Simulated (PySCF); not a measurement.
# What PBE and PBE0 cost for C6H12BNO

C6H12BNO (SMILES CC#CCB(N)OCC) has 21 atoms, and is taken here as neutral and with spin multiplicity 1. An NMR calculation at the PBE0/pcSseg-1 level (213 basis functions) took 71 s in PySCF, on 1 thread of an Arm Neoverse N1. Every run below took under five minutes.

Neighbour distances include: C–O 1.40 Å, B–O 1.37 Å, C–C 1.21 to 1.52 Å, B–N 1.40 Å. NMR calculations, computed with PySCF 2.14.0 (with in-house routines). Settings: pcSseg-1 (213 functions); density fitting. Each run used 1 thread of an Arm Neoverse N1.

| Method | Mean C shielding (ppm) | Mean H shielding (ppm) | HOMO–LUMO gap (eV) | Wall time | Notes |
| --- | --- | --- | --- | --- | --- |
| PBE | 137.6 | 29.01 | 5.88 | 90 s |  |
| PBE0 | 141.9 | 29.12 | 7.96 | 71 s | also field gradients |

No cost ratio is given, since the runs differ in settings.

Each time is the wall time of a single run on a shared host, where other jobs can slow it. The results hold for the settings shown, and need not be converged.
